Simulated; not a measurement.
# Li15Ge4: results and run times by method

The system is a periodic cell of composition Li15Ge4. A relaxation of cell and atoms at the r²SCAN level (38 atoms, 6×6×6 k mesh) finished in 28 min, on 1 thread of an Arm Neoverse V1.

Starting cell: 38 atoms, space group I-43d, edges of 9.175 Å, angles of 109.5°, 15.64 Å³ per atom. Relaxations of cell and atoms, run with an electronic-structure code. Settings: a 6×6×6 k mesh; no spin polarisation. Hardware for each run: 1 thread of an Arm Neoverse V1.
- PBE (plane waves to 420 eV with PAW): 15 min; relaxed volume 16.06 Å³/atom, no gap
- r²SCAN (plane waves to 500 eV with PAW): 28 min; relaxed volume 15.99 Å³/atom, no gap

No ratio is drawn from the two times, since the runs differ in settings.

The r²SCAN run was launched with `dft run input.yaml --threads 1 --pin off --max-ram 2560MiB --backend cpu --events-out ev --progress --plain --runs-dir out`.

Times are wall-clock times, each measured once on a shared host, where other jobs can slow it. The times of the program are those of a development build of December 2026. The results hold for the settings shown, and need not be converged.
